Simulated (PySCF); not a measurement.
# DyH2O2: results and run times by method

DyH2O2 has 5 atoms, and is taken here as neutral and with spin multiplicity 1. A run at the B3LYP level (69 basis functions) needed 2.1 s in PySCF, on 2 threads of an Arm Neoverse V1, building on an earlier run. Every run below took under ten seconds.

Neighbour distances: Dy–O 2.14 Å, O–H 0.96 Å. Single points with forces, computed with PySCF 2.14.0. Settings: Dy lcecp-0-SVP with ECP56, O def2-SVP, H def2-SVP (69 functions); density fitting; 10 f electrons in the core, outside the multiplicity; started from an earlier run. Hardware for each run: 2 threads of an Arm Neoverse V1.
- TPSS: 3.4 s; energy −182.56545 hartree, HOMO–LUMO gap 3.33 eV, dipole 2.79 D
- B3LYP: 2.1 s; energy −182.56218 hartree, HOMO–LUMO gap 4.68 eV, dipole 2.86 D

No ratio is drawn from the two times, because of a start from an earlier run.

The B3LYP run was launched with `OMP_NUM_THREADS=2 python run.py`.

Each time is the wall time of a single run on a host shared with other jobs, which makes it rough. The results hold for the settings shown, and need not be converged.
